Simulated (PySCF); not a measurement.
The cost of calculations on C5H7NO2

C5H7NO2 (SMILES N#CC1OCCCO1) has 15 atoms, and is taken here as neutral and with spin multiplicity 1. An NMR calculation at the PBE0/pcSseg-1 level (171 basis functions) took 35 s in PySCF, on 1 thread of an Arm Neoverse N1. Every run below took under a minute.

Neighbour distances: C–O 1.40 to 1.42 Å, C–N 1.14 Å, C–C 1.47 to 1.53 Å, C–H 1.09 to 1.10 Å. NMR calculations, run with PySCF 2.14.0 (with in-house routines). Settings: pcSseg-1 (171 functions); density fitting. Hardware for each run: 1 thread of an Arm Neoverse N1.

Method  Mean C shielding (ppm)  Mean H shielding (ppm)  HOMO–LUMO gap (eV)  Wall time  Notes
PBE0    113.4                   28.04                   8.69                35 s       also field gradients
ωB97X   115.2                   27.98                   13.20               43 s       continuum solvent, methanol

No cost ratio is given, since the runs differ in settings.

Each time is the wall time of a single run on a host shared with other jobs, which makes it rough. Results belong to these settings; their convergence is not shown here.
